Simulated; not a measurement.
# What r²SCAN and CCSD(T) cost for C4H8Cl2Si

C4H8Cl2Si (SMILES Cl[SiH](Cl)C1CCC1) has 15 atoms, and is taken here as neutral and with spin multiplicity 1. A run at the CCSD(T)/def2-SVP level (150 basis functions) needed 48 s, on 4 threads of an Arm Neoverse N1.

Neighbour distances include: Si–Cl 2.08 Å, Si–C 1.87 Å, C–C 1.55 to 1.56 Å, Si–H 1.48 Å. Single points, computed with an electronic-structure code. Hardware for each run: 4 threads of an Arm Neoverse N1.

| Method | Basis | Energy (hartree) | Correlation energy (hartree) | Wall time | Notes |
| --- | --- | --- | --- | --- | --- |
| MP2 | def2-TZVPP (362 functions) | −1365.41603 | −1.17527 | 18 s | 19 frozen orbitals |
| CCSD(T) | def2-SVP (150 functions) | −1364.67552 | −1.02345 | 48 s | 19 frozen orbitals |

No cost ratio is given, since the runs differ in settings.

Another geometry was used too. Neighbour distances include: Si–Cl 2.02 Å, Si–C 1.90 Å, C–C 1.53 to 1.55 Å, Si–H 1.46 Å. Single point, run with an electronic-structure code. Settings: def2-SVP (150 functions); no search from other starts. r²SCAN-D4 took 3.9 s on 4 threads of an Arm Neoverse N1. Result: energy −1366.54156 hartree.

The CCSD(T)/def2-SVP run was launched with `dft run input.yaml --threads 4 --pin off --max-ram 7830MiB --events-out events.jsonl --progress --plain --runs-dir runs`.

Times are wall-clock times, each measured once on a shared host, where other jobs can slow it. The program was a development build of December 2026, and later builds may differ in speed. Unless noted, its times include a search for a lower state from other starts. The results hold for the settings shown, and need not be converged.
